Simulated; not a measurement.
# Timings for C3H5LiO: r²SCAN, CCSD(T) and more

C3H5LiO (SMILES [Li][O]C(=C)C) has 10 atoms, and is taken here as neutral and with spin multiplicity 1. A run at the CCSD(T)/def2-SVP level (90 basis functions) needed 11 s, on 1 thread of an Arm Neoverse V2.

Neighbour distances: C–O 1.32 Å, C–C 1.35 to 1.51 Å, Li–O 1.59 Å, C–H 1.09 to 1.10 Å. Single points, computed with an electronic-structure code. Hardware for each run: 1 thread of an Arm Neoverse V2.

| Method | Basis | Energy (hartree) | Correlation energy (hartree) | HOMO–LUMO gap (eV) | Dipole (D) | Wall time | Notes |
| --- | --- | --- | --- | --- | --- | --- | --- |
| PBE0 | def2-TZVPD (213 functions) | −199.92493 | – | 3.68 | 6.82 | 11 s | also forces |
| MP2 | def2-TZVPP (213 functions) | −199.70177 | −0.78067 | – | – | 7.2 s | 4 frozen orbitals |
| CCSD(T) | def2-SVP (90 functions) | −199.35979 | −0.66226 | – | – | 11 s | 4 frozen orbitals |

No ratio to PBE0/def2-TZVPD is drawn for MP2/def2-TZVPP or CCSD(T)/def2-SVP, since the runs differ in settings.

Another geometry was used too. Neighbour distances: C–O 1.33 Å, C–C 1.33 to 1.51 Å, Li–O 1.55 Å, C–H 1.07 to 1.09 Å. Single point, run with an electronic-structure code. Settings: def2-SVP (90 functions); no search from other starts. r²SCAN-D4 took 3.3 s on 1 thread of an Arm Neoverse V2. Result: energy −199.82876 hartree.

The CCSD(T)/def2-SVP run was launched with `dft run input.yaml --threads 1 --pin off --max-ram 2610MiB --events-out events.jsonl --progress --plain --runs-dir runs`.

Times are wall-clock times, each measured once on a shared host, where other jobs can slow it. The program was a development build of December 2026, and later builds may differ in speed. Unless noted, its times include a search for a lower state from other starts. The results hold for the settings shown, and need not be converged.
